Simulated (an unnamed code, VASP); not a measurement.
# The cost of calculations on CoCl2

The system is a crystal of composition CoCl2. A run at the HSE06 level (6 atoms, 2×2×2 k mesh) needed 13 min in VASP, with 1 MPI rank on an Intel Xeon Platinum 8375C (Ice Lake).

Cell: 6 atoms, space group I-42d, edges of 5.374, 5.374 and 6.394 Å, angles of 65.1°, 65.1° and 90°, 24.75 Å³ per atom. Single point with forces, stress and populations, run with VASP 6.6.1. Settings: plane waves to 520 eV with PAW (Cl, Co); a 2×2×2 k mesh; spin-polarised. HSE06 took 13 min with 1 MPI rank on an Intel Xeon Platinum 8375C (Ice Lake). Result: gap 4.47 eV, pressure 0.1 GPa, largest force 0.281 eV/Å.

The time of HSE06 includes a first step with PBE, which took 44 s.

Starting cell: 6 atoms, space group I-42d, edges of 5.227, 5.227 and 6.219 Å, angles of 65.1°, 65.1° and 90°, 22.78 Å³ per atom. Relaxation of cell and atoms, computed with the unnamed code. Settings: plane waves to 420 eV with PAW; a 4×4×4 k mesh; no spin polarisation; PBE. Result: relaxed volume 28.16 Å³/atom, no gap.

Each step of the HSE06 run was launched with `mpirun -np 1 vasp_std > vasp.out`.

Times are wall-clock times, each measured once on a host shared with other jobs, which makes it rough. Gaps are read on the k mesh, which can miss the band edges. Results belong to these settings; their convergence is not shown here.
